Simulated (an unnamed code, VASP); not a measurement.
# Rb3NbTe4: results and run times by method

The system is a crystal of composition Rb3NbTe4. A relaxation of cell and atoms at the r²SCAN+rVV10 level (8 atoms, 4×4×4 k mesh) finished in 41 s in the unnamed code, on 4 threads of an Arm Neoverse V2.

Starting cell: 8 atoms, space group Pm-3m, edges of 6.512 Å, angles of 90°, 34.52 Å³ per atom. Relaxation of cell and atoms, computed with the unnamed code. Further output: fields on a grid. Settings: plane waves to 500 eV with PAW; a 4×4×4 k mesh; no spin polarisation. r²SCAN+rVV10 took 41 s on 4 threads of an Arm Neoverse V2. Result: relaxed volume 35.70 Å³/atom, no gap.

The cell is the same as at the start above. Single point, run with VASP 6.6.1. Settings: plane waves to 500 eV with PAW (Nb_sv, Rb_sv, Te); a 4×4×4 k mesh; no spin polarisation; PBEsol. Result: no gap, pressure 0.1 GPa.

The r²SCAN+rVV10 run was launched with `dft run input.yaml --threads 4 --pin off --max-ram 4608MiB --backend cpu --events-out ev --progress --plain --runs-dir out`.

Times are wall-clock times, each measured once on a host shared with other jobs, which makes it rough. The unnamed code was a development build of December 2026, and later builds may differ in speed. Results belong to these settings; their convergence is not shown here.
